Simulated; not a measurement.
# Timings for La2H4O5: PBE, PBE0 and more

La2H4O5 has 11 atoms, and is taken here as neutral and with spin multiplicity 3, which need not be its ground state. A run at the PBE0-D4/def2-TZVP level (259 basis functions) needed 49 s, on 4 threads of an Arm Neoverse V2. Every run below took under five minutes.

Neighbour distances include: La–La 3.43 Å, La–O 2.26 to 2.73 Å, O–O 1.42 Å, La–H 2.18 Å. Single points, run with an electronic-structure code. Settings: def2-TZVP (259 functions); unrestricted; no search from other starts; core potential. Each one ran with 4 threads of an Arm Neoverse V2.
- PBE-D4 (started from an earlier run): 28 s; energy −441.48376 hartree
- r²SCAN-D4 (started from an earlier run): 75 s; energy −441.66087 hartree
- PBE0-D4: 49 s; energy −441.38271 hartree

No ratio to PBE-D4 is drawn for r²SCAN-D4 or PBE0-D4, because of different settings or a start from an earlier run.

The PBE0-D4 run was launched with `dft run in.yaml --threads 4 --pin off --events-out ev --progress --plain --max-ram 4787MiB`.

Each time is the wall time of a single run on a shared host, where other jobs can slow it. The program was a development build of December 2026, and later builds may differ in speed. The results hold for the settings shown, and need not be converged.
